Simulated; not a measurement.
# What PBE and PBE0 cost for Cd3Se3

Cd3Se3 has 6 atoms, and is taken here with a charge of +1 and with spin multiplicity 2. A run at the PBE0-D4/def2-TZVP level (264 basis functions) needed 58 s, on 4 threads of an Arm Neoverse V1. Every run below took under a minute.

Neighbour distances: Cd–Cd 3.19 Å, Cd–Se 2.48 Å. Single points, computed with an electronic-structure code. Settings: def2-TZVP (264 functions); unrestricted; no search from other starts; core potential. Hardware for each run: 4 threads of an Arm Neoverse V1.
- PBE-D4 (started from an earlier run): 14 s; energy −7706.85200 hartree
- PBE0-D4: 58 s; energy −7707.03663 hartree
- r²SCANh-D4 (started from an earlier run): 58 s; energy −7707.98856 hartree

No ratio to PBE-D4 is drawn for PBE0-D4 or r²SCANh-D4, because of different settings or a start from an earlier run.

The PBE0-D4 run was launched with `dft run in.yaml --threads 4 --pin off --events-out ev --progress --plain --max-ram 4787MiB`.

Times are wall-clock times, each measured once on a host shared with other jobs, which makes it rough. The program was a development build of December 2026, and later builds may differ in speed. Results belong to these settings; their convergence is not shown here.
